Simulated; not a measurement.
The cost of calculations on C2H3FSi2

C2H3FSi2 (SMILES F[Si]1=[Si]=CC1) has 8 atoms, and is taken here as neutral and with spin multiplicity 1. A run at the r²SCAN-D4/def2-SVP level (93 basis functions) took 3.9 s, on 1 thread of an Arm Neoverse V2.

Neighbour distances include: Si–Si 2.40 Å, Si–F 1.66 Å, Si–C 1.77 to 1.91 Å, C–C 1.52 Å. Single points, computed with an electronic-structure code. Hardware for each run: 1 thread of an Arm Neoverse V2.

Method     Basis                    Energy (hartree)  Wall time  Notes
r²SCAN-D4  def2-SVP (93 functions)  −756.29221        3.9 s      no search from other starts
HF         STO-3G (36 functions)    −745.62245        0.74 s

No cost ratio is given, since the runs differ in settings.

The r²SCAN-D4/def2-SVP run was launched with:
    dft run input.yaml --threads 1 --pin off --max-ram 2610MiB --events-out events.jsonl --progress --plain --runs-dir runs

Each time is the wall time of a single run on a host shared with other jobs, which makes it rough. The program was a development build of December 2026, and later builds may differ in speed. Unless noted, its times include a search for a lower state from other starts. The results hold for the settings shown, and need not be converged.
